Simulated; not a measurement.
The cost of calculations on GeNHTeF

GeNHTeF (SMILES [F][Ge]=[NH+][Te-]) has 5 atoms, and is taken here as neutral and with spin multiplicity 2. A run at the CCSD(T)/def2-SVP level (91 basis functions) finished in 33 s, on 2 threads of an Arm Neoverse V1.

Neighbour distances: N–Te 2.06 Å, Ge–F 1.80 Å, Ge–N 1.89 Å, N–H 1.03 Å. Single points, computed with an electronic-structure code. Settings: unrestricted; core potential. Hardware for each run: 2 threads of an Arm Neoverse V1.

Method   Basis                       Energy (hartree)  Correlation energy (hartree)  Dipole (D)  Wall time  Notes
PBE0     def2-TZVPD (199 functions)  −2499.92223       –                             1.39        25 s       also forces
MP2      def2-TZVPP (174 functions)  −2498.08079       −1.12883                      –           23 s       15 frozen orbitals
CCSD(T)  def2-SVP (91 functions)     −2497.17399       −0.69853                      –           33 s       15 frozen orbitals

No ratio to PBE0/def2-TZVPD is drawn for MP2/def2-TZVPP or CCSD(T)/def2-SVP, since the runs differ in settings.

Another geometry was used too. Neighbour distances: N–Te 2.01 Å, Ge–F 1.83 Å, Ge–N 1.82 Å, N–H 1.01 Å. Single point, run with an electronic-structure code. Settings: def2-SVP (91 functions); unrestricted; no search from other starts; core potential. r²SCAN-D4 took 2.9 s on 2 threads of an Arm Neoverse V1. Result: energy −2499.88979 hartree.

The CCSD(T)/def2-SVP run was launched with:
    dft run input.yaml --threads 2 --pin off --max-ram 4350MiB --events-out events.jsonl --progress --plain --runs-dir runs

Times are wall-clock times, each measured once on a shared host, where other jobs can slow it. The times of the program are those of a development build of December 2026. Unless noted, its times include a search for a lower state from other starts. The results hold for the settings shown, and need not be converged.
